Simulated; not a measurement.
# How long does CCSD(T) take for AlGeHBrF?

AlGeHBrF has 5 atoms, and is taken here with a charge of +1 and with spin multiplicity 2. A run at the CCSD(T)/def2-SVP level (101 basis functions) needed 21 s, on 2 threads of an Intel Xeon Platinum 8375C (Ice Lake).

Neighbour distances include: Ge–Br 2.67 Å, Al–Br 2.37 Å, Al–Ge 2.73 Å, Ge–F 2.15 Å. Single points, computed with an electronic-structure code. Settings: unrestricted. Hardware for each run: 2 threads of an Intel Xeon Platinum 8375C (Ice Lake).

| Method | Basis | Energy (hartree) | Correlation energy (hartree) | Wall time | Notes |
| --- | --- | --- | --- | --- | --- |
| PBE0 | def2-TZVPD (203 functions) | −4993.13798 | – | 11 s | also forces |
| MP2 | def2-TZVPP (183 functions) | −4990.42109 | −0.79652 | 7.2 s | 24 frozen orbitals |
| CCSD(T) | def2-SVP (101 functions) | −4989.52048 | −0.69137 | 21 s | 24 frozen orbitals |

No ratio to PBE0/def2-TZVPD is drawn for MP2/def2-TZVPP or CCSD(T)/def2-SVP, since the runs differ in settings.

The CCSD(T)/def2-SVP run was launched with `dft run input.yaml --threads 2 --pin off --max-ram 4350MiB --events-out events.jsonl --progress --plain --runs-dir runs`.

Each time is the wall time of a single run on a shared host, where other jobs can slow it. The times of the program are those of a development build of December 2026. Unless noted, its times include a search for a lower state from other starts. The results hold for the settings shown, and need not be converged.
